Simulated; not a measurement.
# Timings for C5H7PSSi: r²SCAN, CCSD(T) and more

C5H7PSSi (SMILES [SiH3]c1cccc(S)p1) has 15 atoms, and is taken here as neutral and with spin multiplicity 1. A run at the CCSD(T)/def2-SVP level (159 basis functions) took 1.9 min, on 2 threads of an Intel Xeon at 2.5 GHz (Skylake/Cascade Lake). Every run below took under five minutes.

Neighbour distances include: C–S 1.77 Å, C–P 1.76 to 1.78 Å, Si–C 1.89 Å, C–C 1.40 to 1.41 Å. Single points, run with an electronic-structure code. Each run used 2 threads of an Intel Xeon at 2.5 GHz (Skylake/Cascade Lake).
- MP2 (def2-TZVPP, 379 functions; 20 frozen orbitals): 59 s; energy −1221.93048 hartree, correlation energy −1.24286 hartree
- CCSD(T) (def2-SVP, 159 functions; 20 frozen orbitals): 1.9 min; energy −1221.23731 hartree, correlation energy −1.11710 hartree

No ratio is drawn from the two times, since the runs differ in settings.

Another geometry was used too. Neighbour distances include: C–S 1.77 Å, C–P 1.74 to 1.75 Å, Si–C 1.90 Å, C–C 1.38 to 1.39 Å. Single point, computed with an electronic-structure code. Settings: def2-SVP (159 functions); no search from other starts. r²SCAN-D4 took 9.3 s on 2 threads of an Intel Xeon at 2.5 GHz (Skylake/Cascade Lake). Result: energy −1223.10921 hartree, HOMO–LUMO gap 3.24 eV.

The CCSD(T)/def2-SVP run was launched with `dft run input.yaml --threads 2 --pin off --max-ram 5220MiB --events-out events.jsonl --progress --plain --runs-dir runs`.

Times are wall-clock times, each measured once on a shared host, where other jobs can slow it. The program was a development build of December 2026, and later builds may differ in speed. Unless noted, its times include a search for a lower state from other starts. Results belong to these settings; their convergence is not shown here.
